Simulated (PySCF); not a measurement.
# What B97-2 and B3LYP cost for C2H3F5Ge

C2H3F5Ge (SMILES C[C](F)(F)[Ge]([F])([F])[F]) has 11 atoms, and is taken here as neutral and with spin multiplicity 1. A run at the B3LYP/def2-SVP level (145 basis functions) needed 8.3 s in PySCF, on 1 thread of an Arm Neoverse V1.

Neighbour distances include: Ge–F 1.73 to 1.74 Å, Ge–C 2.11 Å, C–F 1.34 Å, C–C 1.50 Å. NMR calculation with field gradients and fields on a grid, run with PySCF 2.14.0 (with in-house routines). Settings: pcSseg-1 (175 functions); density fitting; continuum solvent, acetone. B97-2 took 29 s on 1 thread of an Arm Neoverse V1. Result: mean C shielding 102.4 ppm, mean H shielding 29.29 ppm, HOMO–LUMO gap 7.57 eV.

The geometry is the same as above. Single point, run with PySCF 2.14.0 (with in-house routines). Settings: def2-SVP (145 functions); density fitting; continuum solvent, acetone. B3LYP took 8.3 s on 1 thread of an Arm Neoverse V1. Result: energy −2653.68069 hartree, HOMO–LUMO gap 7.37 eV, dipole 4.40 D.

Each time is the wall time of a single run on a host shared with other jobs, which makes it rough. Results belong to these settings; their convergence is not shown here.
